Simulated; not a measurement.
# What PBE and HSE06 cost for BeGa15N15

The system is a supercell of composition BeGa15N15. A run at the HSE06 level (31 atoms, 1×1×1 shifted k mesh) needed 15 s, on 8 threads of an Intel Xeon 6975P-C (Granite Rapids), building on an earlier run.

Cell: 31 atoms, edges of 6.437, 6.437 and 10.487 Å, angles of 90°, 90° and 120°, 12.14 Å³ per atom. Single points with forces, computed with an electronic-structure code. Settings: a 1×1×1 shifted k mesh; no spin polarisation. Each one ran with 8 threads of an Intel Xeon 6975P-C (Granite Rapids).
- PBE (plane waves to 550 eV with PAW (an earlier set)): 2.5 s; gap 2.73 eV, largest force 0.019 eV/Å
- r²SCAN (plane waves to 500 eV with PAW (an earlier set)): 3.0 s; gap 3.05 eV, largest force 0.262 eV/Å
- HSE06 (plane waves to 420 eV with PAW (an earlier set); started from an earlier run; also populations and analysis of states): 15 s; gap 3.78 eV, largest force 0.332 eV/Å

No ratio to PBE is drawn for r²SCAN or HSE06, since the runs differ in settings. At one k point in this cell, the results of HSE06 may be off.

The HSE06 run was launched with `dft run input.yaml --threads 8 --pin off --max-ram 19783MiB --backend cpu --events-out ev --progress --plain --runs-dir out`.

Times are wall-clock times, each measured once on a host shared with other jobs, which makes it rough. The program was a development build of December 2026, and later builds may differ in speed. Gaps lie between the cell's highest filled and lowest empty level on the k mesh. The 1×1×1 mesh is coarse, and a denser one would cost more. The results hold for the settings shown, and need not be converged.
